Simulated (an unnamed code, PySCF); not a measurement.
# The cost of calculations on BHCl3F

BHCl3F (SMILES ClB(Cl)Cl.F) has 6 atoms, and is taken here as neutral and with spin multiplicity 1. A run at the CCSD(T)/def2-TZVPPD level (247 basis functions) needed 2.8 min in the unnamed code, on 4 threads of an Arm Neoverse V1.

Neighbour distances: B–Cl 1.73 to 1.75 Å, F–H 0.92 Å. No bond of normal length joins HF and BCl3, which come within 2.61 Å. Single points, run with the unnamed code. Each run used 4 threads of an Arm Neoverse V1.

| Method | Basis | Energy (hartree) | Correlation energy (hartree) | HOMO–LUMO gap (eV) | Wall time | Notes |
| --- | --- | --- | --- | --- | --- | --- |
| BLYP-D4 | def2-TZVPPD (247 functions) | −1506.10188 | – | – | 2.9 s |  |
| PBE-D4 | def2-TZVPPD (247 functions) | −1505.42810 | – | – | 2.5 s |  |
| B97M-V | def2-TZVPPD (247 functions) | −1505.73681 | – | – | 9.5 s |  |
| r²SCAN-D4 | def2-TZVPPD (247 functions) | −1505.97234 | – | – | 5.5 s |  |
| HF | STO-3G (38 functions) | −1486.79966 | – | – | 0.10 s |  |
| B3LYP-D4 | def2-TZVPPD (247 functions) | −1506.17402 | – | – | 4.1 s |  |
| HSE06-D4 | def2-TZVPPD (247 functions) | −1505.51176 | – | – | 3.8 s |  |
| PBE0-D4 | def2-TZVPPD (247 functions) | −1505.54070 | – | 7.35 | 4.1 s |  |
| B2PLYP | def2-TZVPPD (247 functions) | −1505.65505 | – | – | 7.0 s | 17 frozen orbitals |
| MP2 | def2-QZVPPD (399 functions) | −1504.48834 | −1.02722 | – | 16 s | 17 frozen orbitals |
| CCSD(T) | def2-TZVPPD (247 functions) | −1504.44736 | −1.02809 | – | 2.8 min | 17 frozen orbitals |

With matching settings and hardware, PBE0-D4/def2-TZVPPD took about 1.7 times as long as PBE-D4/def2-TZVPPD, B2PLYP/def2-TZVPPD about 2.8 times and CCSD(T)/def2-TZVPPD about 68 times. No ratio to PBE-D4/def2-TZVPPD is drawn for MP2/def2-QZVPPD, since the runs differ in settings.

Another geometry was used too. Neighbour distances: B–Cl 1.73 to 1.75 Å, F–H 0.92 Å. No bond of normal length joins BCl3 and HF, which come within 2.60 Å. Single points, computed with PySCF 2.14.0. Settings: def2-TZVPP (202 functions); density fitting. Hardware for each run: 2 threads of an Intel Xeon Platinum 8488C (Sapphire Rapids).

| Method | Energy (hartree) | Correlation energy (hartree) | HOMO–LUMO gap (eV) | Dipole (D) | Notes |
| --- | --- | --- | --- | --- | --- |
| PBE-D4 | −1505.42473 | – | 5.06 | 1.40 |  |
| r²SCAN-D4 | −1505.97026 | – | 5.69 | 1.43 |  |
| ωB97M-V | −1506.01559 | – | 11.84 | 1.45 |  |
| B2PLYP | −1505.65037 | – | – | – | 17 frozen orbitals |
| MP2 | −1504.35242 | −0.93480 | – | – | 17 frozen orbitals |
| CCSD(T) | −1504.43965 | −1.02203 | – | – | 17 frozen orbitals |

MP2 gives 91 % of the correlation energy of CCSD(T).

The CCSD(T)/def2-TZVPPD run was launched with `dft run in.yaml --threads 4 --pin off --events-out ev --progress --plain --max-ram 9574MiB`.

Each time is the wall time of a single run on a shared host, where other jobs can slow it. The unnamed code was a development build of December 2026, and later builds may differ in speed. Unless noted, its times include a search for a lower state from other starts. The results hold for the settings shown, and need not be converged.
